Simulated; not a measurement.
# How long does CCSD(T) take for ZrN4H10O?

ZrN4H10O has 16 atoms, and is taken here as neutral and with spin multiplicity 1. A run at the CCSD(T)/def2-TZVPP level finished in 5.0 min, on 8 threads of an Intel Xeon 6975P-C (Granite Rapids). Every run below took under ten minutes.

Neighbour distances include: Zr–O 2.39 Å, Zr–N 2.03 to 2.18 Å, Zr–H 2.41 Å, O–H 0.96 to 1.01 Å. The geometry comes from a search for a transition state. Single points, run with an electronic-structure code. Settings: def2-TZVPP; core potential. Hardware for each run: 8 threads of an Intel Xeon 6975P-C (Granite Rapids).

| Method | Energy (hartree) | Dipole (D) | Wall time | Notes |
| --- | --- | --- | --- | --- |
| PBE-D4 | −347.29037 | 0.64 | 1.8 s | also forces |
| r²SCAN-D4 | −347.48442 | 0.67 | 2.8 s | also forces |
| B3LYP-D4 | −347.66321 | 0.68 | 3.1 s | also forces |
| PBE0-D4 | −347.27017 | 0.69 | 3.0 s | also forces |
| ωB97M-V | −347.40966 | 0.72 | 6.3 s | also forces |
| B2PLYP | −347.30696 | – | 4.0 s |  |
| MP2 | −346.81498 | – | 2.9 s |  |
| CCSD(T) | −346.90431 | – | 5.0 min |  |

At the same numerical settings on the same kind of machine, r²SCAN-D4 took about 1.5 times as long as PBE-D4, and ωB97M-V about 3.4 times. No ratio to PBE-D4 is drawn for B2PLYP, MP2 or CCSD(T), since the runs differ in settings.

The CCSD(T) run was launched with `dft run input.yaml --threads 8 --pin off --max-ram 18432MiB --backend cpu --events-out ev --progress --plain --runs-dir out`.

Each time is the wall time of a single run on a host shared with other jobs, which makes it rough. The program was a development build of December 2026, and later builds may differ in speed. Unless noted, its times include a search for a lower state from other starts. The results hold for the settings shown, and need not be converged.
